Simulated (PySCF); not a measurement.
# What KT3 and PBE0 cost for C6H5NP2S

C6H5NP2S (SMILES CSc1cpc(C#N)pc1) has 15 atoms, and is taken here as neutral and with spin multiplicity 1. An NMR calculation at the PBE0/pcSseg-1 level (216 basis functions) took 78 s in PySCF, on 1 thread of an Arm Neoverse N1. Every run below took under five minutes.

Neighbour distances include: C–S 1.76 to 1.80 Å, C–P 1.72 to 1.75 Å, C–N 1.16 Å, C–C 1.40 to 1.43 Å. NMR calculations, computed with PySCF 2.14.0 (with in-house routines). Settings: pcSseg-1 (216 functions); density fitting. Each one ran with 1 thread of an Arm Neoverse N1.
- KT3: 90 s; mean C shielding 64.9 ppm, mean H shielding 26.63 ppm, HOMO–LUMO gap 2.74 eV
- PBE0 (continuum solvent, cyclohexane): 78 s; mean C shielding 55.7 ppm, mean H shielding 26.28 ppm, HOMO–LUMO gap 4.26 eV

No ratio is drawn from the two times, since the runs differ in settings.

Times are wall-clock times, each measured once on a shared host, where other jobs can slow it. Results belong to these settings; their convergence is not shown here.
